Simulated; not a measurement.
# Timings for LaBr3: PBE, PBE0 and more

LaBr3 has 4 atoms, and is taken here with a charge of −1 and with spin multiplicity 2. A run at the PBE0-D4/def2-TZVPD level (214 basis functions) needed 16 s, on 4 threads of an Arm Neoverse V1, building on an earlier run. Every run below took under a minute.

Neighbour distances: La–Br 2.75 Å. Single points, computed with an electronic-structure code. Settings: def2-TZVPD (214 functions); unrestricted; no search from other starts; core potential; started from an earlier run. Hardware for each run: 4 threads of an Arm Neoverse V1.

| Method | Energy (hartree) | Wall time |
| --- | --- | --- |
| PBE-D4 | −7753.23542 | 9.0 s |
| r²SCAN-D4 | −7754.35389 | 25 s |
| PBE0-D4 | −7753.48781 | 16 s |

No ratio to PBE-D4 is drawn for r²SCAN-D4 or PBE0-D4, because of a start from an earlier run. The highest filled level lies above zero in at least one run, where the extra charge is then held only by the finite basis.

The PBE0-D4 run was launched with `dft run in.yaml --threads 4 --pin off --events-out ev --progress --plain --max-ram 3916MiB`.

Times are wall-clock times, each measured once on a shared host, where other jobs can slow it. The times of the program are those of a development build of December 2026. The results hold for the settings shown, and need not be converged.
